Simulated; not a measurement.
# CAlOSi at 3 levels of theory: results, times and hardware

CAlOSi (SMILES O=C=[Si][Al]) has 4 atoms, and is taken here as neutral and with spin multiplicity 2. A run at the MP2/def2-TZVPP level (146 basis functions) finished in 56 s, on 1 thread of an Arm Neoverse V1. Every run below took under a minute.

Neighbour distances: Al–Si 2.38 Å, Si–C 1.82 Å, C–O 1.18 Å. Single points, computed with an electronic-structure code. Settings: unrestricted. Hardware for each run: 1 thread of an Arm Neoverse V1.
- MP2 (def2-TZVPP, 146 functions; 12 frozen orbitals): 56 s; energy −644.06491 hartree, correlation energy −0.50931 hartree
- CCSD(T) (def2-SVP, 64 functions; 12 frozen orbitals): 12 s; energy −643.71239 hartree, correlation energy −0.48301 hartree

No ratio is drawn from the two times, since the runs differ in settings. ⟨S²⟩ of the unrestricted determinant reaches 1.37, against 0.75 for a pure spin state.

Another geometry was used too. Neighbour distances: Al–Si 2.69 Å, Si–C 1.88 Å, C–O 1.14 Å. Single point, computed with an electronic-structure code. Settings: def2-TZVPD (163 functions); unrestricted; no search from other starts. PBE0 took 17 s on 1 thread of an AMD EPYC 7R43 (Zen 3). Result: energy −644.87149 hartree.

The MP2/def2-TZVPP run was launched with `dft run input.yaml --threads 1 --pin off --max-ram 2610MiB --events-out events.jsonl --progress --plain --runs-dir runs`.

Each time is the wall time of a single run on a shared host, where other jobs can slow it. The times of the program are those of a development build of December 2026. Unless noted, its times include a search for a lower state from other starts. The results hold for the settings shown, and need not be converged.
